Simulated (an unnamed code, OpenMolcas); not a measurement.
# How long does full CI take for SiH2Cl?

SiH2Cl (SMILES [SiH2-]Cl) has 4 atoms, and is taken here with a charge of −1 and with spin multiplicity 3, which need not be its ground state. A run at the full CI/STO-3G level (20 basis functions) took 0.30 s in the unnamed code, on 1 thread of an Arm Neoverse V1.

Neighbour distances: Si–Cl 2.29 Å, Si–H 1.49 Å. Single points, run with the unnamed code. Settings: STO-3G (20 functions); unrestricted. Each run used 1 thread of an Arm Neoverse V1.

| Method | Energy (hartree) | Correlation energy (hartree) | Wall time | Notes |
| --- | --- | --- | --- | --- |
| PBE | −741.87836 | – | 1.6 s |  |
| revPBE | −742.10366 | – | 1.6 s |  |
| r²SCAN | −742.22413 | – | 4.5 s |  |
| HF | −741.06725 | – | 0.15 s |  |
| B3LYP | −742.25179 | – | 1.9 s |  |
| PBE0 | −741.99991 | – | 1.8 s |  |
| ωB97M-V | −742.30783 | – | 22 s |  |
| B2PLYP | −741.92764 | – | 2.0 s | 10 frozen orbitals |
| MP2 | −741.09171 | −0.02446 | 0.14 s | 10 frozen orbitals |
| RPA@PBE | −741.13083 | −0.08027 | 1.9 s | 10 frozen orbitals |
| CCSD(T) | −741.10558 | −0.03833 | 0.22 s | 10 frozen orbitals |
| CCSDT | −741.10571 | −0.03846 | 0.44 s | 10 frozen orbitals |
| CCSDT(Q) | −741.10570 | −0.03845 | 0.65 s | 10 frozen orbitals |
| CCSDTQ | −741.10570 | −0.03845 | 29 s | 10 frozen orbitals |
| full CI | −741.10569 | – | 0.30 s | 10 frozen orbitals |

No ratio to PBE is drawn for the higher levels, because of different settings or searches for a lower state. CCSDTQ lies 0.12 millihartree below CCSD(T).

The geometry is the same as above. Single points, computed with OpenMolcas 26.06. Settings: STO-3G (20 functions); unrestricted. Hardware for each run: 1 thread of an Arm Neoverse V1.

| Method | Energy (hartree) |
| --- | --- |
| PBE | −741.87836 |
| r²SCAN | −742.22423 |
| HF | −741.06725 |
| B3LYP | −742.25179 |

The highest filled level lies above zero in at least one run, where the extra charge is then held only by the finite basis.

The full CI run was launched with `dft run input.yaml --threads 1 --pin off --max-ram 2610MiB --events-out events.jsonl --progress --plain --runs-dir runs`.

Each time is the wall time of a single run on a shared host, where other jobs can slow it. The times of the unnamed code are those of a development build of December 2026. Unless noted, its times include a search for a lower state from other starts. The results hold for the settings shown, and need not be converged.
